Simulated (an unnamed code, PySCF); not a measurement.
# C2H6OS: results and run times by method

C2H6OS (SMILES COCS) has 10 atoms, and is taken here as neutral and with spin multiplicity 1. A run at the CCSD(T)/def2-QZVPP level (421 basis functions) finished in 29 s in the unnamed code, on one NVIDIA H100 GPU and 2 threads of an AMD EPYC 7R13 (Zen 3).

Neighbour distances: C–S 1.82 Å, C–O 1.39 to 1.41 Å, S–H 1.34 Å, C–H 1.09 to 1.10 Å. Single points, computed with the unnamed code.

| Method | Basis | Energy (hartree) | Correlation energy (hartree) | HOMO–LUMO gap (eV) | Dipole (D) | Wall time | Hardware | Notes |
| --- | --- | --- | --- | --- | --- | --- | --- | --- |
| PBE-D4 | def2-TZVPP (219 functions) | −552.93822 | – | 5.44 | 0.79 | 2.9 s | 2 threads, AMD EPYC 7R13 (Zen 3) | also forces |
| r²SCAN-D4 | def2-TZVPP (219 functions) | −553.18004 | – | 6.07 | 0.83 | 4.9 s | 2 threads, AMD EPYC 7R13 (Zen 3) | also forces |
| B3LYP-D4 | def2-TZVPP (219 functions) | −553.32834 | – | 7.10 | 0.75 | 5.5 s | 2 threads, AMD EPYC 7R13 (Zen 3) | also forces |
| PBE0-D4 | def2-TZVPP (219 functions) | −552.98187 | – | 7.65 | – | 3.4 s | 2 threads, AMD EPYC 7R13 (Zen 3) |  |
| ωB97M-V | def2-TZVPP (219 functions) | −553.19995 | – | 11.69 | 0.73 | 10 s | 2 threads, AMD EPYC 7R13 (Zen 3) | also forces |
| B2PLYP | def2-TZVPP (219 functions) | −553.04038 | – | – | – | 6.0 s | 2 threads, AMD EPYC 7R13 (Zen 3) | 8 frozen orbitals |
| CCSD(T) | def2-TZVPP (219 functions) | −552.51767 | −0.84218 | – | – | 7.0 s | 1 × NVIDIA H100 + 2 threads, AMD EPYC 7R13 (Zen 3) | 8 frozen orbitals |
| CCSD(T) | def2-QZVPP (421 functions) | −552.58923 | −0.89494 | – | – | 29 s | 1 × NVIDIA H100 + 2 threads, AMD EPYC 7R13 (Zen 3) | 8 frozen orbitals |

At the same numerical settings on the same kind of machine, r²SCAN-D4/def2-TZVPP took about 1.7 times as long as PBE-D4/def2-TZVPP, and ωB97M-V/def2-TZVPP about 3.5 times. No ratio to PBE-D4/def2-TZVPP is drawn for some of the others, since the runs differ in hardware or settings.

Another geometry was used too. Neighbour distances: C–S 1.79 Å, C–O 1.40 Å, S–H 1.34 Å, C–H 1.09 to 1.10 Å. Single point, computed with PySCF 2.14.0. Settings: aug-pc-1 (150 functions). MP2 (8 frozen orbitals). Result: energy −552.19042 hartree, correlation energy −0.63300 hartree.

The CCSD(T)/def2-QZVPP run was launched with `dft run in.yaml --threads 2 --pin off --events-out ev --progress --plain --max-ram 32768MiB --backend cuda --devices 0, --max-vram 18GiB`.

Times are wall-clock times, each measured once on a host shared with other jobs, which makes it rough. Other jobs may have used the GPU too. The unnamed code was a development build of December 2026, and later builds may differ in speed. Unless noted, its times include a search for a lower state from other starts. The results hold for the settings shown, and need not be converged.
